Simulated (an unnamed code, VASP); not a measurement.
# What r²SCAN cost for Hf2PbN4

The system is a crystal of composition Hf2PbN4. A relaxation of cell and atoms at the r²SCAN+rVV10 level (7 atoms, 8×8×8 k mesh) finished in 86 s in the unnamed code, on 4 threads of an Arm Neoverse V2.

Starting cell: 7 atoms, space group R-3m, edges of 10.818 Å, angles of 17.6°, 14.49 Å³ per atom. Relaxation of cell and atoms, run with the unnamed code. Settings: plane waves to 500 eV with PAW; an 8×8×8 k mesh; no spin polarisation. r²SCAN+rVV10 took 86 s on 4 threads of an Arm Neoverse V2. Result: relaxed volume 14.06 Å³/atom, gap 1.47 eV.

The cell is the same as at the start above. Single point with forces and stress, run with VASP 6.6.1. Settings: plane waves to 600 eV with PAW (Hf_pv, N, Pb_d); an 8×8×8 k mesh; no spin polarisation; PBEsol. Result: gap 1.23 eV, pressure −0.9 GPa, largest force 0.079 eV/Å.

The r²SCAN+rVV10 run was launched with `dft run input.yaml --threads 4 --pin off --max-ram 4608MiB --backend cpu --events-out ev --progress --plain --runs-dir out`.

Times are wall-clock times, each measured once on a host shared with other jobs, which makes it rough. The times of the unnamed code are those of a development build of December 2026. Gaps are read on the k mesh, which can miss the band edges. The results hold for the settings shown, and need not be converged.
